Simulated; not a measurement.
# CMgO2S: results and run times by method

CMgO2S has 5 atoms, and is taken here as neutral and with spin multiplicity 1. A run at the CCSD(T)/def2-TZVP level (162 basis functions) finished in 93 s, on 2 threads of an Arm Neoverse V1. Every run below took under five minutes.

Neighbour distances: C–S 1.67 Å, Mg–O 1.86 to 1.95 Å, Mg–C 2.17 Å, C–O 1.25 to 1.28 Å. Single points, run with an electronic-structure code. Each run used 2 threads of an Arm Neoverse V1.

| Method | Basis | Energy (hartree) | Wall time | Notes |
| --- | --- | --- | --- | --- |
| r²SCAN-D4 | def2-SVP (78 functions) | −786.34941 | 2.4 s | no search from other starts |
| HF | STO-3G (33 functions) | −775.32699 | 0.14 s |  |

No ratio is drawn from the two times, since the runs differ in settings.

Another geometry was used too. Neighbour distances: C–S 1.68 Å, Mg–O 1.93 to 1.94 Å, Mg–C 2.29 Å, C–O 1.30 to 1.33 Å. Single point, computed with an electronic-structure code. Settings: def2-TZVP (162 functions). CCSD(T) (9 frozen orbitals) took 93 s on 2 threads of an Arm Neoverse V1. Result: energy −785.85528 hartree, correlation energy −1.03123 hartree.

The CCSD(T)/def2-TZVP run was launched with `dft run input.yaml --threads 2 --pin off --max-ram 4350MiB --events-out events.jsonl --progress --plain --runs-dir runs`.

Each time is the wall time of a single run on a shared host, where other jobs can slow it. The program was a development build of December 2026, and later builds may differ in speed. Unless noted, its times include a search for a lower state from other starts. Results belong to these settings; their convergence is not shown here.
